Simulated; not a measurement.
Mn2O2: results and run times by method

Mn2O2 has 4 atoms, and is taken here with a charge of −1 and with spin multiplicity 4, which need not be its ground state. A run at the RPA@PBE/def2-TZVPD level (176 basis functions) needed 7.0 s, on 4 threads of an Arm Neoverse V2, building on an earlier run.

Neighbour distances: Mn–Mn 2.49 Å, Mn–O 1.71 to 2.01 Å. Single points, computed with an electronic-structure code. Settings: unrestricted; no search from other starts. Hardware for each run: 4 threads of an Arm Neoverse V2.

Method     Basis                       Energy (hartree)  Correlation energy (hartree)  Wall time  Notes
BLYP-D4    def2-TZVPD (176 functions)  −2452.73789       –                             4.7 s      started from an earlier run
PBE-D4     def2-TZVPD (176 functions)  −2452.02783       –                             3.8 s      started from an earlier run
r²SCAN-D4  def2-TZVPD (176 functions)  −2452.53142       –                             10 s       started from an earlier run
HF         STO-3G (46 functions)       −2422.83785       –                             2.1 s
B3LYP-D4   def2-TZVPD (176 functions)  −2452.67218       –                             6.5 s      started from an earlier run
PBE0-D4    def2-TZVPD (176 functions)  −2452.02138       –                             7.0 s      started from an earlier run
ωB97M-V    def2-TZVPD (176 functions)  −2452.42223       –                             51 s       started from an earlier run
MP2        def2-TZVPD (176 functions)  −2450.71530       −1.25201                      6.0 s      12 frozen orbitals; started from an earlier run
RPA@PBE    def2-TZVPD (176 functions)  −2451.26965       −2.10392                      7.0 s      12 frozen orbitals; started from an earlier run

No ratio to PBE-D4/def2-TZVPD is drawn for the higher levels, because of a start from an earlier run. The highest filled level lies above zero in at least one run, where the extra charge is then held only by the finite basis. ⟨S²⟩ of the unrestricted determinant reaches 8.21, against 3.75 for a pure spin state.

The RPA@PBE/def2-TZVPD run was launched with:
    dft run in.yaml --threads 4 --pin off --events-out ev --progress --plain --max-ram 3916MiB

Each time is the wall time of a single run on a shared host, where other jobs can slow it. The program was a development build of December 2026, and later builds may differ in speed. Results belong to these settings; their convergence is not shown here.
